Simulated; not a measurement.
# C6H18Ga2Te2 at 2 levels of theory: results, times and hardware

C6H18Ga2Te2 has 28 atoms, and is taken here with a charge of +1 and with spin multiplicity 2. A run at the PBE0-D4/def2-SVP level (290 basis functions) needed 88 s, on 4 threads of an Arm Neoverse V2.

Neighbour distances: Ga–Te 2.72 to 2.73 Å, C–Te 2.16 to 2.17 Å, Ga–C 1.98 Å, C–H 1.10 Å. Single points, run with an electronic-structure code. Settings: def2-SVP (290 functions); unrestricted; no search from other starts; core potential. Each run used 4 threads of an Arm Neoverse V2.
- PBE-D4 (started from an earlier run): 18 s; energy −4623.47146 hartree
- PBE0-D4: 88 s; energy −4623.63281 hartree

No cost ratio is given, since the runs differ in settings.

The PBE0-D4 run was launched with `dft run in.yaml --threads 4 --pin off --events-out ev --progress --plain --max-ram 6963MiB`.

Each time is the wall time of a single run on a shared host, where other jobs can slow it. The program was a development build of December 2026, and later builds may differ in speed. Results belong to these settings; their convergence is not shown here.
